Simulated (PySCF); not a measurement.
# C4H5N2: results and run times by method

C4H5N2 (SMILES [CH2]c1cnc[nH]1) has 11 atoms, and is taken here as neutral and with spin multiplicity 2. A run at the PBE0-D3(BJ)/def2-TZVP level (216 basis functions) finished in 37 s in PySCF, on 1 thread of an Arm Neoverse N1. Every run below took under five minutes.

Neighbour distances: C–N 1.32 to 1.39 Å, C–C 1.39 to 1.42 Å, N–H 1.01 Å, C–H 1.09 Å. Single points, run with PySCF 2.14.0 (with in-house routines). Settings: def2-TZVP (216 functions); unrestricted; density fitting. Hardware for each run: 1 thread of an Arm Neoverse N1.
- OPBE: 44 s; energy −264.87996 hartree, dipole 3.09 D
- M06: 79 s; energy −264.79652 hartree, dipole 3.15 D
- PBE0-D3(BJ): 37 s; energy −264.68870 hartree, dipole 3.20 D

On like hardware and at like settings, PBE0-D3(BJ) took about 0.85 times as long as OPBE. A ratio under one can come from fewer iterations or a quieter host. No ratio to OPBE is drawn for M06, since the runs differ in settings.

Each time is the wall time of a single run on a shared host, where other jobs can slow it. Results belong to these settings; their convergence is not shown here.
